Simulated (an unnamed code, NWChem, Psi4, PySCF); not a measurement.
What PBE and MP2 cost for SiHClF

SiHClF (SMILES F[SiH]Cl) has 4 atoms, and is taken here as neutral and with spin multiplicity 2.

Neighbour distances: Si–Cl 2.01 Å, Si–F 1.62 Å, Si–H 1.45 Å. Single points, run with the unnamed code. Settings: STO-3G (24 functions); unrestricted. Hardware for each run: 1 thread of an Arm Neoverse V1.

Method    Energy (hartree)  Correlation energy (hartree)  Wall time  Notes
BLYP      −840.19901        –                             2.1 s
PBE       −839.85662        –                             2.1 s
r²SCAN    −840.26936        –                             6.6 s
HF        −838.82138        –                             0.20 s
HSE06     −839.97292        –                             2.7 s
PBE0      −839.98967        –                             2.4 s
ωB97M-V   −840.39687        –                             32 s
B2PLYP    −839.90519        –                             2.6 s      11 frozen orbitals
MP2       −838.86885        −0.04747                      0.20 s     11 frozen orbitals
RPA@PBE   −838.92754        −0.14065                      2.5 s      11 frozen orbitals
CCSD(T)   −838.88688        −0.06550                      0.36 s     11 frozen orbitals
CCSDT     −838.88757        −0.06619                      0.91 s     11 frozen orbitals
CCSDT(Q)  −838.88769        −0.06631                      1.4 s      11 frozen orbitals
CCSDTQ    −838.88761        −0.06623                      1.7 min    11 frozen orbitals
full CI   −838.88758        –                             2.4 s      11 frozen orbitals

No ratio to PBE is drawn for the higher levels, because of different settings or searches for a lower state. CCSDTQ lies 0.73 millihartree below CCSD(T).

The geometry is the same as above. Single points, run with PySCF 2.14.0. Settings: STO-3G (24 functions); unrestricted. Each one ran with 1 thread of an Intel Xeon Platinum 8488C (Sapphire Rapids).

Method   Energy (hartree)  Correlation energy (hartree)  Dipole (D)  Notes
PBE      −839.85662        –                             2.22
r²SCAN   −840.26935        –                             2.30
PBE0     −839.98967        –                             2.38
B2PLYP   −839.90519        –                             –           11 frozen orbitals
MP2      −838.86885        −0.04747                      –           11 frozen orbitals
CISD     −838.88310        −0.06172                      –           11 frozen orbitals
CCSD(T)  −838.88688        −0.06550                      –           11 frozen orbitals
CCSDT    −838.88757        −0.06619                      –           11 frozen orbitals

CCSDT lies 0.69 millihartree below CCSD(T).

The geometry is the same as above. Single points, computed with NWChem 7.3.0. Settings: unrestricted.

Method  Basis                    Energy (hartree)  Correlation energy (hartree)  Dipole (D)  Notes
OLYP    pcseg-2 (112 functions)  −850.26558        –                             1.44        density fitting with weigend coulomb fitting; also forces
B3LYP   6-31G* (55 functions)    −850.17710        –                             1.51        Cartesian functions; also forces
MP2     6-31G* (52 functions)    −848.84013        −0.36237                      –           11 frozen orbitals

No ratio to OLYP/pcseg-2 is drawn for B3LYP/6-31G* or MP2/6-31G*, since the runs differ in hardware or settings.

The geometry is the same as above. Single points, run with Psi4 1.11. Settings: unrestricted.

Method  Basis                       Energy (hartree)  Correlation energy (hartree)  Dipole (D)  Notes
SVWN5   aug-cc-pVDZ (86 functions)  −846.91878        –                             1.32        also forces
B3LYP   6-31G* (55 functions)       −850.17710        –                             1.51        Cartesian functions
MP2     pcseg-1 (55 functions)      −848.81766        −0.38884                      –           11 frozen orbitals

No ratio to SVWN5/aug-cc-pVDZ is drawn for B3LYP/6-31G* or MP2/pcseg-1, since the runs differ in hardware and settings.

The MP2/pcseg-1 run was launched with:
    psi4 --qcschema input.json -n 1 --memory 1600MB

Times are wall-clock times, each measured once on a shared host, where other jobs can slow it. The times of the unnamed code are those of a development build of December 2026. Unless noted, its times include a search for a lower state from other starts. The results hold for the settings shown, and need not be converged.
